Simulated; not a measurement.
The cost of calculations on C2H5FO

C2H5FO (SMILES C.O=CF) has 9 atoms, and is taken here as neutral and with spin multiplicity 1. A run at the CCSD(T)/def2-SVP level (81 basis functions) finished in 6.6 s, on 1 thread of an Intel Xeon at 2.7 GHz. Every run below took under ten seconds.

Neighbour distances: C–F 1.34 Å, C–O 1.17 Å, C–H 1.09 to 1.10 Å. No bond of normal length joins CHFO and CH4, which come within 2.11 Å. Single points, run with an electronic-structure code. Settings: def2-SVP (81 functions). Each run used 1 thread of an Intel Xeon at 2.7 GHz.

Method             Energy (hartree)  Correlation energy (hartree)  Wall time  Notes
PBE                −253.79893        –                             1.3 s
B97M-V             −254.01018        –                             6.6 s
r²SCAN-D3(BJ)-ATM  −253.94936        –                             2.1 s
HF                 −252.73800        –                             0.53 s
B3LYP              −254.08513        –                             2.6 s
CAM-B3LYP-D3(BJ)   −253.98805        –                             2.1 s
ωB97M-V            −253.97935        –                             5.1 s
B2PLYP             −253.84961        –                             2.6 s      4 frozen orbitals
MP2                −253.39706        −0.65905                      1.3 s      4 frozen orbitals
RPA@PBE            −253.73091        −1.03110                      2.8 s      4 frozen orbitals
CCSD(T)            −253.44672        −0.70871                      6.6 s      4 frozen orbitals

At the same numerical settings on the same kind of machine, B2PLYP took about 2.1 times as long as PBE, MP2 about 1.1 times and RPA@PBE about 2.2 times. No ratio to PBE is drawn for CCSD(T), since the runs differ in settings. MP2 gives 93 % of the correlation energy of CCSD(T).

The CCSD(T) run was launched with:
    dft run molecule.yaml --threads 1 --pin off --max-ram 2610MiB --events-out events.jsonl --progress --plain --runs-dir runs

Each time is the wall time of a single run on a host shared with other jobs, which makes it rough. The times of the program are those of a development build of December 2026. Unless noted, its times include a search for a lower state from other starts. The results hold for the settings shown, and need not be converged.
